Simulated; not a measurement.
The cost of calculations on C35H22N2

C35H22N2 has 59 atoms, and is taken here with a charge of −1 and with spin multiplicity 2. A run at the PBE0-D4/def2-SVP level (628 basis functions) needed 9.0 s, on one NVIDIA H100 GPU and 2 threads of an AMD EPYC 7R13 (Zen 3).

Neighbour distances: C–N 1.17 to 1.45 Å, C–C 1.23 to 1.42 Å, C–H 1.09 to 1.11 Å. Single points, run with an electronic-structure code. Settings: def2-SVP (628 functions); unrestricted; no search from other starts; density fitting. Each run used one NVIDIA H100 GPU and 2 threads of an AMD EPYC 7R13 (Zen 3).

Method   Energy (hartree)  Wall time  Notes
PBE-D4   −1453.53328       4.4 s      started from an earlier run
PBE0-D4  −1453.61656       9.0 s

No ratio is drawn from the two times, since the runs differ in settings.

The PBE0-D4 run was launched with:
    dft run in.yaml --threads 2 --pin off --events-out ev --progress --plain --max-ram 31744MiB --backend cuda --devices 0, --max-vram 18GiB

Times are wall-clock times, each measured once on a shared host, where other jobs can slow it. Other jobs may have used the GPU too. The program was a development build of December 2026, and later builds may differ in speed. The results hold for the settings shown, and need not be converged.
